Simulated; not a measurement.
C2H8AlB at 11 levels of theory: results, times and hardware

C2H8AlB (SMILES CC[BH][AlH2]) has 12 atoms, and is taken here as neutral and with spin multiplicity 1. A run at the CCSD(T)/def2-TZVPP level (247 basis functions) took 9.8 min, on 2 threads of an Arm Neoverse V1.

Neighbour distances include: Al–B 2.13 Å, C–C 1.52 Å, B–C 1.56 Å, Al–H 1.60 Å. Single points, computed with an electronic-structure code. Hardware for each run: 2 threads of an Arm Neoverse V1.

Method     Basis                       Energy (hartree)  Correlation energy (hartree)  HOMO–LUMO gap (eV)  Dipole (D)  Wall time  Notes
BLYP-D4    def2-TZVPP (247 functions)  −348.24299        –                             3.23                –           3.5 s
revPBE-D4  def2-TZVPP (247 functions)  −348.23038        –                             3.22                –           3.3 s
B97M-V     def2-TZVPP (247 functions)  −348.25584        –                             3.61                –           16 s
r²SCAN-D4  def2-TZVPP (247 functions)  −348.19329        –                             3.68                1.41        7.5 s      also forces
HSE06-D4   def2-TZVPP (247 functions)  −348.02952        –                             4.47                –           4.9 s
PBE0-D4    def2-TZVPP (247 functions)  −348.04376        –                             5.25                –           4.1 s
ωB97X-V    def2-TZVPP (247 functions)  −348.22766        –                             9.75                –           14 s
PBE-QIDH   def2-TZVPP (247 functions)  −347.93309        –                             –                   –           9.5 s      8 frozen orbitals
MP2        def2-QZVPP (481 functions)  −347.57202        −0.56723                      –                   –           40 s       8 frozen orbitals
RPA@PBE    def2-TZVPP (247 functions)  −347.93204        −0.98248                      –                   –           8.5 s      8 frozen orbitals
CCSD(T)    def2-TZVPP (247 functions)  −347.60425        −0.61162                      –                   –           9.8 min    8 frozen orbitals

On like hardware and at like settings, PBE-QIDH/def2-TZVPP took about 2.7 times as long as BLYP-D4/def2-TZVPP, RPA@PBE/def2-TZVPP about 2.4 times and CCSD(T)/def2-TZVPP about 170 times. No ratio to BLYP-D4/def2-TZVPP is drawn for r²SCAN-D4/def2-TZVPP or MP2/def2-QZVPP, since the runs differ in settings.

The CCSD(T)/def2-TZVPP run was launched with:
    dft run in.yaml --threads 2 --pin off --events-out ev --progress --plain --max-ram 4352MiB

Each time is the wall time of a single run on a host shared with other jobs, which makes it rough. The program was a development build of December 2026, and later builds may differ in speed. Unless noted, its times include a search for a lower state from other starts. The results hold for the settings shown, and need not be converged.
